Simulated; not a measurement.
Timings for CH2F2GaO: r²SCAN, CCSD(T) and more

CH2F2GaO (SMILES F[CH+][O][GaH][F]) has 7 atoms, and is taken here with a charge of +1 and with spin multiplicity 1. A run at the CCSD(T)/def2-SVP level (98 basis functions) needed 10 s, on 1 thread of an Intel Xeon 6975P-C (Granite Rapids).

Neighbour distances include: Ga–F 1.71 Å, Ga–O 2.04 Å, C–F 1.29 Å, C–O 1.22 Å. Single points, run with an electronic-structure code. Each run used 1 thread of an Intel Xeon 6975P-C (Granite Rapids).

Method   Basis                       Energy (hartree)  Correlation energy (hartree)  HOMO–LUMO gap (eV)  Wall time  Notes
PBE0     def2-TZVPD (229 functions)  −2238.40520       –                             8.24                8.4 s      also forces
MP2      def2-TZVPP (200 functions)  −2237.04107       −1.08392                      –                   5.1 s      13 frozen orbitals
CCSD(T)  def2-SVP (98 functions)     −2236.22001       −0.90381                      –                   10 s       13 frozen orbitals

No ratio to PBE0/def2-TZVPD is drawn for MP2/def2-TZVPP or CCSD(T)/def2-SVP, since the runs differ in settings.

Another geometry was used too. Neighbour distances include: Ga–F 1.71 Å, Ga–O 2.16 Å, C–F 1.31 Å, C–O 1.20 Å. Single point, run with an electronic-structure code. Settings: def2-SVP (98 functions); no search from other starts. r²SCAN-D4 took 1.5 s on 1 thread of an Intel Xeon 6975P-C (Granite Rapids). Result: energy −2238.18867 hartree, HOMO–LUMO gap 6.43 eV.

The CCSD(T)/def2-SVP run was launched with:
    dft run input.yaml --threads 1 --pin off --max-ram 2610MiB --events-out events.jsonl --progress --plain --runs-dir runs

Times are wall-clock times, each measured once on a shared host, where other jobs can slow it. The program was a development build of December 2026, and later builds may differ in speed. Unless noted, its times include a search for a lower state from other starts. Results belong to these settings; their convergence is not shown here.
